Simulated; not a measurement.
# What LDA and CCSD(T) cost for C2H6MoS2

C2H6MoS2 (SMILES [CH3][Mo]([CH3])(=[S])=[S]) has 11 atoms, and is taken here as neutral and with spin multiplicity 1. A run at the CCSD(T)/def2-TZVPP level (286 basis functions) finished in 7.8 min, on 4 threads of an Arm Neoverse V2. Every run below took under ten minutes.

Neighbour distances: Mo–S 2.09 Å, Mo–C 2.08 Å, C–H 1.09 to 1.10 Å. Single points, run with an electronic-structure code. Settings: core potential. Each one ran with 4 threads of an Arm Neoverse V2.

| Method | Basis | Energy (hartree) | Correlation energy (hartree) | HOMO–LUMO gap (eV) | Dipole (D) | Wall time | Notes |
| --- | --- | --- | --- | --- | --- | --- | --- |
| LDA | def2-TZVPP (286 functions) | −940.96795 | – | 2.16 | – | 1.9 s |  |
| revPBE-D4 | def2-TZVPP (286 functions) | −944.50439 | – | 2.23 | – | 2.9 s |  |
| B97M-V | def2-TZVPP (286 functions) | −944.37617 | – | 2.55 | – | 14 s |  |
| r²SCAN-D4 | def2-TZVPP (286 functions) | −944.51585 | – | 2.47 | 2.90 | 7.5 s | also forces |
| BHLYP-D4 | def2-TZVPP (286 functions) | −944.36909 | – | 5.81 | – | 4.9 s |  |
| HSE06-D4 | def2-TZVPP (286 functions) | −944.15844 | – | 3.23 | – | 4.9 s |  |
| PBE0-D4 | def2-TZVPP (286 functions) | −944.17852 | – | 3.99 | – | 4.6 s |  |
| PBE-QIDH | def2-TZVPP (286 functions) | −943.93221 | – | – | – | 9.5 s | 12 frozen orbitals |
| MP2 | def2-QZVPP (515 functions) | −943.35109 | −1.43980 | – | – | 40 s | 12 frozen orbitals |
| RPA@PBE | def2-TZVPP (286 functions) | −943.79662 | −1.99060 | – | – | 8.0 s | 12 frozen orbitals |
| CCSD(T) | def2-TZVPP (286 functions) | −943.26929 | −1.38865 | – | – | 7.8 min | 12 frozen orbitals |

On like hardware and at like settings, PBE-QIDH/def2-TZVPP took about 5.1 times as long as LDA/def2-TZVPP, RPA@PBE/def2-TZVPP about 4.3 times and CCSD(T)/def2-TZVPP about 250 times. No ratio to LDA/def2-TZVPP is drawn for r²SCAN-D4/def2-TZVPP or MP2/def2-QZVPP, since the runs differ in settings.

The CCSD(T)/def2-TZVPP run was launched with `dft run in.yaml --threads 4 --pin off --events-out ev --progress --plain --max-ram 11315MiB`.

Each time is the wall time of a single run on a shared host, where other jobs can slow it. The program was a development build of December 2026, and later builds may differ in speed. Unless noted, its times include a search for a lower state from other starts. Results belong to these settings; their convergence is not shown here.
